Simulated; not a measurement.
C3H10SeSi: results and run times by method

C3H10SeSi (SMILES CC[Se][SiH2]C) has 15 atoms, and is taken here as neutral and with spin multiplicity 1. A run at the CCSD(T)/def2-TZVPP level (323 basis functions) took 17 s, on one NVIDIA H100 GPU and 2 threads of an AMD EPYC 7R13 (Zen 3).

Neighbour distances include: Si–Se 2.27 Å, C–Se 1.97 Å, Si–C 1.87 Å, C–C 1.51 Å. Single points, computed with an electronic-structure code. Each run used one NVIDIA H100 GPU and 2 threads of an AMD EPYC 7R13 (Zen 3).

Method     Basis                       Energy (hartree)  Correlation energy (hartree)  HOMO–LUMO gap (eV)  Dipole (D)  Wall time  Notes
PBE-D4     def2-TZVPP (323 functions)  −2810.79534       –                             4.39                0.84        8.5 s      also forces
r²SCAN-D4  def2-TZVPP (323 functions)  −2811.36220       –                             4.92                0.95        6.5 s      also forces
B3LYP-D4   def2-TZVPP (323 functions)  −2811.56084       –                             5.90                0.91        9.5 s      also forces
PBE0-D4    def2-TZVPP (323 functions)  −2810.92785       –                             6.35                –           12 s
ωB97X-V    def2-TZVPP (323 functions)  −2811.17552       –                             10.62               –           10 s
B2PLYP     def2-TZVPP (323 functions)  −2810.85284       –                             –                   –           9.5 s      17 frozen orbitals
MP2        def2-QZVPP (630 functions)  −2809.63881       −1.28306                      –                   –           13 s       17 frozen orbitals
CCSD(T)    def2-TZVPP (323 functions)  −2809.32671       −1.03297                      –                   –           17 s       17 frozen orbitals

No ratio to PBE-D4/def2-TZVPP is drawn for the higher levels, because of different settings or a GPU on a shared host.

The CCSD(T)/def2-TZVPP run was launched with:
    dft run in.yaml --threads 2 --pin off --events-out ev --progress --plain --max-ram 32768MiB --backend cuda --devices 0, --max-vram 18GiB

Times are wall-clock times, each measured once on a host shared with other jobs, which makes it rough. Other jobs may have used the GPU too. The times of the program are those of a development build of December 2026. Unless noted, its times include a search for a lower state from other starts. The results hold for the settings shown, and need not be converged.
